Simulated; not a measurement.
# B4N4 at 3 levels of theory: results, times and hardware

B4N4 has 8 atoms, and is taken here as neutral and with spin multiplicity 3, which need not be its ground state. A run at the PBE0-D4/def2-TZVP level (248 basis functions) took 6.0 s, on 4 threads of an Arm Neoverse V2.

Neighbour distances: B–N 1.34 Å. Single points, computed with an electronic-structure code. Settings: def2-TZVP (248 functions); unrestricted; no search from other starts. Each run used 4 threads of an Arm Neoverse V2.

| Method | Energy (hartree) | Wall time | Notes |
| --- | --- | --- | --- |
| PBE-D4 | −318.15673 | 4.0 s | started from an earlier run |
| r²SCAN-D4 | −318.37010 | 7.0 s | started from an earlier run |
| PBE0-D4 | −318.14774 | 6.0 s |  |

No ratio to PBE-D4 is drawn for r²SCAN-D4 or PBE0-D4, because of different settings or a start from an earlier run.

The PBE0-D4 run was launched with `dft run in.yaml --threads 4 --pin off --events-out ev --progress --plain --max-ram 4787MiB`.

Times are wall-clock times, each measured once on a host shared with other jobs, which makes it rough. The times of the program are those of a development build of December 2026. The results hold for the settings shown, and need not be converged.
